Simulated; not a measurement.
# How long does CCSD(T) take for C4H13AlSi?

C4H13AlSi (SMILES [CH3][AlH][C](C)(C)[SiH3]) has 19 atoms, and is taken here as neutral and with spin multiplicity 1. A run at the CCSD(T)/def2-SVP level (157 basis functions) finished in 48 s, on 4 threads of an Arm Neoverse N1. Every run below took under a minute.

Neighbour distances include: Si–C 1.90 Å, Al–C 1.96 to 1.99 Å, C–C 1.55 Å, Si–H 1.50 Å. Single points, run with an electronic-structure code. Hardware for each run: 4 threads of an Arm Neoverse N1.

| Method | Basis | Energy (hartree) | Correlation energy (hartree) | Wall time | Notes |
| --- | --- | --- | --- | --- | --- |
| MP2 | def2-TZVPP (390 functions) | −690.88154 | −0.92659 | 18 s | 14 frozen orbitals |
| CCSD(T) | def2-SVP (157 functions) | −690.46805 | −0.86889 | 48 s | 14 frozen orbitals |

No cost ratio is given, since the runs differ in settings.

Another geometry was used too. Neighbour distances include: Si–C 1.91 Å, Al–C 1.99 to 2.03 Å, C–C 1.54 Å, Si–H 1.47 Å. Single point, computed with an electronic-structure code. Settings: def2-SVP (157 functions); no search from other starts. r²SCAN-D4 took 4.5 s on 4 threads of an Arm Neoverse N1. Result: energy −691.71560 hartree.

The CCSD(T)/def2-SVP run was launched with `dft run input.yaml --threads 4 --pin off --max-ram 7830MiB --events-out events.jsonl --progress --plain --runs-dir runs`.

Times are wall-clock times, each measured once on a host shared with other jobs, which makes it rough. The program was a development build of December 2026, and later builds may differ in speed. Unless noted, its times include a search for a lower state from other starts. The results hold for the settings shown, and need not be converged.
